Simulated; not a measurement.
CHGeSi: results and run times by method

CHGeSi has 4 atoms, and is taken here as neutral and with spin multiplicity 4, which need not be its ground state. A run at the CCSDT(Q)/cc-pVDZ level (64 basis functions) finished in 7.0 min, on 1 thread of an Intel Xeon at 2.5 GHz. Every run below took under ten minutes.

Neighbour distances: Ge–C 1.79 Å, Si–C 1.69 Å, Ge–H 1.57 Å. Single points, run with an electronic-structure code. Settings: cc-pVDZ (64 functions); unrestricted. Hardware for each run: 1 thread of an Intel Xeon at 2.5 GHz.

Method    Energy (hartree)  Correlation energy (hartree)  Wall time  Notes
PBE       −2404.44246       –                             20 s
r²SCAN    −2404.89374       –                             62 s
HF        −2402.53359       –                             35 s
B3LYP     −2405.01430       –                             27 s
PBE0      −2404.51842       –                             34 s
ωB97M-V   −2404.80035       –                             72 s
B2PLYP    −2404.36295       –                             32 s       20 frozen orbitals
MP2       −2402.76104       −0.22745                      53 s       20 frozen orbitals
RPA@PBE   −2402.94511       −0.47785                      25 s       20 frozen orbitals
CCSD(T)   −2402.82198       −0.28839                      2.0 min    20 frozen orbitals
CCSDT(Q)  −2402.82711       −0.29351                      7.0 min    20 frozen orbitals

No ratio to PBE is drawn for the higher levels, because of different settings or searches for a lower state. ⟨S²⟩ of the unrestricted determinant reaches 3.95, against 3.75 for a pure spin state. CCSDT(Q) lies 5.13 millihartree below CCSD(T). The T1 diagnostic reaches 0.078, so coupled cluster is less dependable here than usual. A busy host probably lengthened the run of HF.

The CCSDT(Q) run was launched with:
    dft run in.yaml --threads 1 --pin off --events-out ev --progress --plain --max-ram 2393MiB

Each time is the wall time of a single run on a shared host, where other jobs can slow it. The times of the program are those of a development build of December 2026. Unless noted, its times include a search for a lower state from other starts. The results hold for the settings shown, and need not be converged.
